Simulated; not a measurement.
# The cost of calculations on SrMg2O3

The system is a crystal of composition SrMg2O3. A run at the r²SCAN level (6 atoms, 10×10×10 k mesh) needed 17 s, on 2 threads of an Arm Neoverse V1. Every run below took under a minute.

Cell: 6 atoms, space group I4/mmm, edges of 7.177 Å, angles of 153.2°, 153.2° and 38.3°, 12.54 Å³ per atom. Single points with forces, stress and bands on a path, run with an electronic-structure code. Settings: a 10×10×10 k mesh; no spin polarisation. Each run used 2 threads of an Arm Neoverse V1.

| Method | Basis | Gap (eV) | Pressure (GPa) | Largest force (eV/Å) | Wall time |
| --- | --- | --- | --- | --- | --- |
| PBE | PAW, 420 eV | 2.44 | 3.1 | 0.088 | 7.4 s |
| r²SCAN | PAW, 500 eV | 3.19 | 0.0 | 0.001 | 17 s |

No ratio is drawn from the two times, since the runs differ in settings.

The r²SCAN run was launched with `dft run input.yaml --threads 2 --pin off --max-ram 3686MiB --backend cpu --events-out ev --progress --plain --runs-dir out`.

Times are wall-clock times, each measured once on a shared host, where other jobs can slow it. The program was a development build of December 2026, and later builds may differ in speed. Gaps are read on the k mesh, which can miss the band edges. Results belong to these settings; their convergence is not shown here.
